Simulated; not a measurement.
# Ge3H: results and run times by method

Ge3H has 4 atoms, and is taken here as neutral and with spin multiplicity 4, which need not be its ground state. A run at the CCSD(T)/def2-SVP level (101 basis functions) took 20 s, on 4 threads of an Arm Neoverse V2, building on an earlier run.

Neighbour distances: Ge–Ge 2.51 to 2.90 Å, Ge–H 1.76 to 1.83 Å. Single points, computed with an electronic-structure code. Settings: unrestricted; no search from other starts. Each one ran with 4 threads of an Arm Neoverse V2.

| Method | Basis | Energy (hartree) | Correlation energy (hartree) | Wall time | Notes |
| --- | --- | --- | --- | --- | --- |
| PBE-D4 | def2-TZVP (150 functions) | −6230.60127 | – | 3.0 s | started from an earlier run |
| r²SCAN-D4 | def2-TZVP (150 functions) | −6231.50080 | – | 7.5 s | started from an earlier run |
| HF | STO-3G (55 functions) | −6155.64720 | – | 0.85 s |  |
| PBE0-D4 | def2-TZVP (150 functions) | −6230.74729 | – | 6.5 s | started from an earlier run |
| r²SCAN0-D4 | def2-TZVP (150 functions) | −6231.43962 | – | 11 s | started from an earlier run |
| ωB97M-V | def2-TZVP (150 functions) | −6231.17491 | – | 20 s | started from an earlier run |
| PBE-QIDH | def2-TZVP (150 functions) | −6229.73379 | – | 8.5 s | 27 frozen orbitals; started from an earlier run |
| MP2 | def2-TZVP (150 functions) | −6227.26503 | −0.65597 | 4.9 s | 27 frozen orbitals; started from an earlier run |
| RPA@PBE | def2-TZVP (150 functions) | −6227.56531 | −1.03095 | 3.9 s | 27 frozen orbitals; started from an earlier run |
| CCSD(T) | def2-SVP (101 functions) | −6226.45184 | −0.63736 | 20 s | 27 frozen orbitals; started from an earlier run |

No ratio to PBE-D4/def2-TZVP is drawn for the higher levels, because of different settings or a start from an earlier run. ⟨S²⟩ of the unrestricted determinant reaches 3.91, against 3.75 for a pure spin state.

The CCSD(T)/def2-SVP run was launched with `dft run in.yaml --threads 4 --pin off --events-out ev --progress --plain --max-ram 3916MiB`.

Each time is the wall time of a single run on a shared host, where other jobs can slow it. The times of the program are those of a development build of December 2026. The results hold for the settings shown, and need not be converged.
